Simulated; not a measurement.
How long does CCSD(T) take for Al2S?

Al2S has 3 atoms, and is taken here as neutral and with spin multiplicity 1. A run at the CCSD(T)/def2-QZVPP level (210 basis functions) took 22 s, on 1 thread of an Arm Neoverse V2. Every run below took under five minutes.

Neighbour distances: Al–S 2.17 to 2.19 Å. Single points, run with an electronic-structure code.

Method    Basis                       Energy (hartree)  Correlation energy (hartree)  HOMO–LUMO gap (eV)  Wall time  Hardware                   Notes
PBE       cc-pVDZ (54 functions)      −882.65497        –                             2.54                1.1 s      1 thread, Arm Neoverse V1
revPBE    cc-pVDZ (54 functions)      −882.91968        –                             –                   1.1 s      1 thread, Arm Neoverse V1
r²SCAN    cc-pVDZ (54 functions)      −883.00764        –                             –                   2.5 s      1 thread, Arm Neoverse V1
HF        cc-pVDZ (54 functions)      −881.42809        –                             8.58                0.42 s     1 thread, Arm Neoverse V1
B3LYP     cc-pVDZ (54 functions)      −883.15588        –                             –                   1.7 s      1 thread, Arm Neoverse V1
PBE0      cc-pVDZ (54 functions)      −882.73135        –                             4.07                1.5 s      1 thread, Arm Neoverse V1
ωB97M-V   cc-pVDZ (54 functions)      −883.06305        –                             7.65                8.0 s      1 thread, Arm Neoverse V1
B2PLYP    cc-pVDZ (54 functions)      −882.72544        –                             –                   2.2 s      1 thread, Arm Neoverse V1  15 frozen orbitals
MP2       def2-SVP (54 functions)     −881.35189        −0.21062                      –                   0.33 s     1 thread, Arm Neoverse V1  15 frozen orbitals
RPA@PBE   cc-pVDZ (54 functions)      −881.80224        −0.39571                      –                   1.7 s      1 thread, Arm Neoverse V1  15 frozen orbitals
CCSD(T)   cc-pVDZ (54 functions)      −881.68939        −0.26130                      –                   0.78 s     1 thread, Arm Neoverse V1  15 frozen orbitals
CCSD(T)   def2-QZVPP (210 functions)  −881.81918        −0.35081                      –                   22 s       1 thread, Arm Neoverse V2  15 frozen orbitals
BCCD(T)   cc-pVDZ (54 functions)      −881.68951        −0.26142                      –                   0.90 s     1 thread, Arm Neoverse V1  15 frozen orbitals
CCSDT     STO-3G (27 functions)       −871.27126        −0.10813                      –                   64 s       1 thread, Arm Neoverse V1  no frozen orbitals; unrestricted; also forces
CCSDT(Q)  cc-pVDZ (54 functions)      −881.69127        −0.26318                      –                   8.0 s      1 thread, Arm Neoverse V1  15 frozen orbitals

With matching settings and hardware, B2PLYP/cc-pVDZ took about 2.0 times as long as PBE/cc-pVDZ, RPA@PBE/cc-pVDZ about 1.5 times and CCSDT(Q)/cc-pVDZ about 7.2 times. No ratio to PBE/cc-pVDZ is drawn for some of the others, because of different hardware or settings or a very short run. CCSDT(Q)/cc-pVDZ lies 1.88 millihartree below CCSD(T)/cc-pVDZ.

The CCSD(T)/def2-QZVPP run was launched with:
    dft run in.yaml --threads 1 --pin off --events-out ev --progress --plain --max-ram 2393MiB

Each time is the wall time of a single run on a shared host, where other jobs can slow it. The program was a development build of December 2026, and later builds may differ in speed. Unless noted, its times include a search for a lower state from other starts. The results hold for the settings shown, and need not be converged.
